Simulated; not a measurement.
# What BLYP and CCSD(T) cost for C2H7NSi

C2H7NSi (SMILES C=C(N)[SiH3]) has 11 atoms, and is taken here as neutral and with spin multiplicity 1. A run at the CCSD(T)/def2-TZVPP level (233 basis functions) took 4.6 min, on 2 threads of an AMD EPYC 7B13 (Zen 3). Every run below took under five minutes.

Neighbour distances include: Si–C 1.87 Å, C–N 1.39 Å, C–C 1.34 Å, Si–H 1.48 to 1.49 Å. Single points, computed with an electronic-structure code. Each run used 2 threads of an AMD EPYC 7B13 (Zen 3).

| Method | Basis | Energy (hartree) | Correlation energy (hartree) | HOMO–LUMO gap (eV) | Dipole (D) | Wall time | Notes |
| --- | --- | --- | --- | --- | --- | --- | --- |
| BLYP-D4 | def2-TZVPP (233 functions) | −424.65512 | – | 4.36 | – | 2.4 s |  |
| revPBE-D4 | def2-TZVPP (233 functions) | −424.62576 | – | 4.39 | – | 2.3 s |  |
| B97M-V | def2-TZVPP (233 functions) | −424.61961 | – | 4.81 | – | 8.5 s |  |
| r²SCAN-D4 | def2-TZVPP (233 functions) | −424.59503 | – | 4.78 | 1.54 | 4.8 s | also forces |
| HSE06-D4 | def2-TZVPP (233 functions) | −424.40643 | – | 5.66 | – | 3.4 s |  |
| PBE0-D4 | def2-TZVPP (233 functions) | −424.42144 | – | 6.44 | – | 3.0 s |  |
| r²SCANh-D4 | def2-TZVPP (233 functions) | −424.58700 | – | 5.55 | – | 5.0 s |  |
| PBE-QIDH | def2-TZVPP (233 functions) | −424.30878 | – | – | – | 6.5 s | 8 frozen orbitals |
| MP2 | def2-QZVPP (451 functions) | −423.95850 | −0.71353 | – | – | 25 s | 8 frozen orbitals |
| RPA@PBE | def2-TZVPP (233 functions) | −424.32312 | −1.14158 | – | – | 5.5 s | 8 frozen orbitals |
| CCSD(T) | def2-TZVPP (233 functions) | −423.97083 | −0.74135 | – | – | 4.6 min | 8 frozen orbitals |

With matching settings and hardware, PBE-QIDH/def2-TZVPP took about 2.7 times as long as BLYP-D4/def2-TZVPP, RPA@PBE/def2-TZVPP about 2.3 times and CCSD(T)/def2-TZVPP about 110 times. No ratio to BLYP-D4/def2-TZVPP is drawn for r²SCAN-D4/def2-TZVPP or MP2/def2-QZVPP, since the runs differ in settings.

The CCSD(T)/def2-TZVPP run was launched with `dft run in.yaml --threads 2 --pin off --events-out ev --progress --plain --max-ram 4352MiB`.

Each time is the wall time of a single run on a shared host, where other jobs can slow it. The program was a development build of December 2026, and later builds may differ in speed. Unless noted, its times include a search for a lower state from other starts. The results hold for the settings shown, and need not be converged.
